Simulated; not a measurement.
# What r²SCAN and CCSD(T) cost for C5H10BFO

C5H10BFO (SMILES FC1CCBOCC1) has 18 atoms, and is taken here as neutral and with spin multiplicity 1. A run at the CCSD(T)/def2-SVP level (162 basis functions) needed 60 s, on 4 threads of an Arm Neoverse V2. Every run below took under five minutes.

Neighbour distances include: C–F 1.39 Å, C–O 1.42 Å, B–O 1.35 Å, C–C 1.52 to 1.54 Å. Single points, run with an electronic-structure code. Each one ran with 4 threads of an Arm Neoverse V2.
- MP2 (def2-TZVPP, 388 functions; 8 frozen orbitals): 11 s; energy −395.77695 hartree, correlation energy −1.42761 hartree
- CCSD(T) (def2-SVP, 162 functions; 8 frozen orbitals): 60 s; energy −395.14884 hartree, correlation energy −1.25249 hartree

No cost ratio is given, since the runs differ in settings.

Another geometry was used too. Neighbour distances include: C–F 1.39 Å, C–O 1.41 Å, B–O 1.33 Å, C–C 1.52 to 1.53 Å. Single point, computed with an electronic-structure code. Settings: def2-SVP (162 functions); no search from other starts. r²SCAN-D4 took 2.3 s on 4 threads of an Arm Neoverse V2. Result: energy −395.99692 hartree.

The CCSD(T)/def2-SVP run was launched with `dft run input.yaml --threads 4 --pin off --max-ram 7830MiB --events-out events.jsonl --progress --plain --runs-dir runs`.

Each time is the wall time of a single run on a shared host, where other jobs can slow it. The times of the program are those of a development build of December 2026. Unless noted, its times include a search for a lower state from other starts. Results belong to these settings; their convergence is not shown here.
